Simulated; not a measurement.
# The cost of calculations on Cd5TeS4

The system is a crystal of composition Cd5TeS4. A relaxation of cell and atoms at the r²SCAN+rVV10 level (10 atoms, 8×8×8 k mesh) finished in 5.3 min, on 4 threads of an Intel Xeon at 2.5 GHz (Skylake/Cascade Lake). Every run below took under ten minutes.

Starting cell: 10 atoms, space group R-3m, edges of 16.292 Å, angles of 13.7°, 21.06 Å³ per atom. Relaxation of cell and atoms, computed with an electronic-structure code. Settings: plane waves to 500 eV with PAW; an 8×8×8 k mesh; no spin polarisation. r²SCAN+rVV10 took 5.3 min on 4 threads of an Intel Xeon at 2.5 GHz (Skylake/Cascade Lake). Result: relaxed volume 21.42 Å³/atom, no gap.

Starting cell: 10 atoms, space group R-3m, edges of 17.706 Å, angles of 13.9°, 27.92 Å³ per atom. Relaxation of cell and atoms, run with an electronic-structure code. Settings: plane waves to 420 eV with PAW; a 6×6×6 k mesh; no spin polarisation. PBEsol took 2.1 min on 4 threads of an Intel Xeon at 2.5 GHz (Skylake/Cascade Lake). Result: relaxed volume 21.06 Å³/atom, no gap.

The r²SCAN+rVV10 run was launched with `dft run input.yaml --threads 4 --pin off --max-ram 4608MiB --backend cpu --events-out ev --progress --plain --runs-dir out`.

Times are wall-clock times, each measured once on a host shared with other jobs, which makes it rough. The program was a development build of December 2026, and later builds may differ in speed. The results hold for the settings shown, and need not be converged.
